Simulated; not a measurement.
# GaAs2 at 2 levels of theory: results, times and hardware

The system is a crystal of composition GaAs2. A run at the r²SCAN level (6 atoms, 8×8×8 k mesh) finished in 47 s, on 1 thread of an Intel Xeon Platinum 8488C (Sapphire Rapids). Every run below took under five minutes.

Cell: 6 atoms, space group I4_122, edges of 6.026 Å, angles of 99.2°, 99.2° and 132.9°, 24.49 Å³ per atom. Single points with forces and stress, computed with an electronic-structure code. Settings: an 8×8×8 k mesh; no spin polarisation. Hardware for each run: 1 thread of an Intel Xeon Platinum 8488C (Sapphire Rapids).
- PBE (plane waves to 420 eV with PAW; also bands on a path, DOS, Bader charges, populations and fields on a grid): 2.9 min; no gap, pressure 0.0 GPa, largest force 0.004 eV/Å
- r²SCAN (plane waves to 500 eV with PAW): 47 s; no gap, pressure −1.8 GPa, largest force 0.245 eV/Å

No cost ratio is given, since the runs differ in settings.

The r²SCAN run was launched with `dft run input.yaml --threads 1 --pin off --max-ram 2560MiB --backend cpu --events-out ev --progress --plain --runs-dir out`.

Times are wall-clock times, each measured once on a shared host, where other jobs can slow it. The times of the program are those of a development build of December 2026. Results belong to these settings; their convergence is not shown here.
